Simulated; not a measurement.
# AlBSiH5O: results and run times by method

AlBSiH5O has 9 atoms, and is taken here with a charge of +1 and with spin multiplicity 1. A run at the CCSD(T)/def2-TZVPP level (216 basis functions) finished in 46 s, on 2 threads of an Intel Xeon 6975P-C (Granite Rapids). Every run below took under a minute.

Neighbour distances include: Si–O 1.87 Å, Al–O 1.84 Å, B–Si 1.92 Å, B–O 1.39 Å. Single points, computed with an electronic-structure code. Settings: def2-TZVPP (216 functions). Hardware for each run: 2 threads of an Intel Xeon 6975P-C (Granite Rapids).

| Method | Energy (hartree) | Correlation energy (hartree) | HOMO–LUMO gap (eV) | Wall time | Notes |
| --- | --- | --- | --- | --- | --- |
| PBE-D4 | −634.40189 | – | – | 2.5 s |  |
| r²SCAN-D4 | −634.70661 | – | – | 5.0 s |  |
| B3LYP-D4 | −634.88262 | – | – | 4.2 s |  |
| PBE0-D4 | −634.46196 | – | 6.39 | 4.6 s |  |
| ωB97M-V | −634.74022 | – | – | 10 s |  |
| CCSD(T) | −633.73657 | −0.57069 | – | 46 s | 12 frozen orbitals |

At the same numerical settings on the same kind of machine, r²SCAN-D4 took about 2.0 times as long as PBE-D4, ωB97M-V about 4.0 times and CCSD(T) about 18 times.

The CCSD(T) run was launched with `dft run in.yaml --threads 2 --pin off --events-out ev --progress --plain --max-ram 4352MiB`.

Each time is the wall time of a single run on a host shared with other jobs, which makes it rough. The times of the program are those of a development build of December 2026. Unless noted, its times include a search for a lower state from other starts. Results belong to these settings; their convergence is not shown here.
